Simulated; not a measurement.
# How long does CCSD(T) take for CH6GeN2O?

CH6GeN2O has 11 atoms, and is taken here as neutral and with spin multiplicity 1. A run at the CCSD(T)/def2-TZVPP level (256 basis functions) took 4.2 min, on 4 threads of an Arm Neoverse V1.

Neighbour distances include: Ge–O 1.81 Å, Ge–N 1.79 to 1.85 Å, Ge–C 2.34 Å, C–O 1.42 Å. Single points, run with an electronic-structure code. Hardware for each run: 4 threads of an Arm Neoverse V1.

| Method | Basis | Energy (hartree) | Correlation energy (hartree) | HOMO–LUMO gap (eV) | Dipole (D) | Wall time | Notes |
| --- | --- | --- | --- | --- | --- | --- | --- |
| PBE-D4 | def2-TZVPP (256 functions) | −2302.98756 | – | 4.94 | 2.50 | 2.7 s | also forces |
| r²SCAN-D4 | def2-TZVPP (256 functions) | −2303.43134 | – | 5.54 | 2.57 | 5.5 s | also forces |
| B3LYP-D4 | def2-TZVPP (256 functions) | −2303.61844 | – | 6.73 | 2.62 | 5.0 s | also forces |
| PBE0-D4 | def2-TZVPP (256 functions) | −2303.05028 | – | 7.22 | – | 3.3 s |  |
| ωB97X-V | def2-TZVPP (256 functions) | −2303.29997 | – | 11.68 | – | 8.5 s |  |
| B2PLYP | def2-TZVPP (256 functions) | −2303.02192 | – | – | – | 6.5 s | 13 frozen orbitals |
| MP2 | def2-QZVPP (497 functions) | −2302.05571 | −1.40172 | – | – | 26 s | 13 frozen orbitals |
| CCSD(T) | def2-TZVPP (256 functions) | −2301.74246 | −1.14153 | – | – | 4.2 min | 13 frozen orbitals |

At the same numerical settings on the same kind of machine, r²SCAN-D4/def2-TZVPP took about 2.1 times as long as PBE-D4/def2-TZVPP, and B3LYP-D4/def2-TZVPP about 1.9 times. No ratio to PBE-D4/def2-TZVPP is drawn for the other higher levels, since the runs differ in settings.

The CCSD(T)/def2-TZVPP run was launched with `dft run in.yaml --threads 4 --pin off --events-out ev --progress --plain --max-ram 10444MiB`.

Times are wall-clock times, each measured once on a shared host, where other jobs can slow it. The times of the program are those of a development build of December 2026. Unless noted, its times include a search for a lower state from other starts. Results belong to these settings; their convergence is not shown here.
